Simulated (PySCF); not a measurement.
# The cost of calculations on CH6B2ClO

CH6B2ClO (SMILES OBC[BH2-]Cl) has 11 atoms, and is taken here with a charge of −1 and with spin multiplicity 1. A run at the ωB97X-D3(BJ)/ma-def2-TZVP level (217 basis functions) took 7.8 s in PySCF, on 1 thread of an Arm Neoverse V2. Every run below took under ten seconds.

Neighbour distances include: B–Cl 1.94 Å, B–O 1.40 Å, B–C 1.53 to 1.65 Å, O–H 0.96 Å. Single points, computed with PySCF 2.14.0 (with in-house routines). Settings: density fitting. Hardware for each run: 1 thread of an Arm Neoverse V2.

| Method | Basis | Energy (hartree) | HOMO–LUMO gap (eV) | Wall time | Notes |
| --- | --- | --- | --- | --- | --- |
| HSE06 | def2-SV(P) (86 functions) | −626.43321 | 7.50 | 2.6 s | continuum solvent, diethylether |
| ωB97X-D3(BJ) | ma-def2-TZVP (217 functions) | −627.15270 | 8.16 | 7.8 s |  |

No ratio is drawn from the two times, since the runs differ in settings.

Times are wall-clock times, each measured once on a shared host, where other jobs can slow it. The results hold for the settings shown, and need not be converged.
